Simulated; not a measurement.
# The cost of calculations on Al32SiP31

The system is a supercell of composition Al32SiP31 with a charge of −1 per cell. A run at the HSE06 level (64 atoms, 1×1×1 k mesh) needed 35 s, on one NVIDIA H100 GPU and 2 threads of an AMD EPYC 7R13 (Zen 3).

Cell: 64 atoms, edges of 10.940 Å, angles of 90°, 20.46 Å³ per atom. Single points with forces, populations and analysis of states, run with an electronic-structure code. Settings: plane waves to 420 eV with PAW; no spin polarisation. Each run used one NVIDIA H100 GPU and 2 threads of an AMD EPYC 7R13 (Zen 3).
- PBE (1×1×1 shifted mesh; symmetry off): 7.6 s; gap 1.81 eV, largest force 0.030 eV/Å
- PBEsol (1×1×1 mesh): 9.4 s; gap 1.07 eV, largest force 0.078 eV/Å
- HSE06 (1×1×1 mesh): 35 s; gap 1.86 eV, largest force 0.088 eV/Å

No ratio to PBE is drawn for HSE06, since the runs differ in settings. The gap is 0.79 eV wider with HSE06 than with PBEsol.

The HSE06 run was launched with `dft run in.yaml --threads 2 --pin off --max-ram 30400MiB --runs-dir r --events-out ev --progress --plain --backend cuda --devices 0, --max-vram 18GiB`.

Each time is the wall time of a single run on a shared host, where other jobs can slow it. Other jobs may have used the GPU too. The program was a development build of December 2026, and later builds may differ in speed. Gaps lie between the cell's highest filled and lowest empty level on the k mesh. Results belong to these settings; their convergence is not shown here.
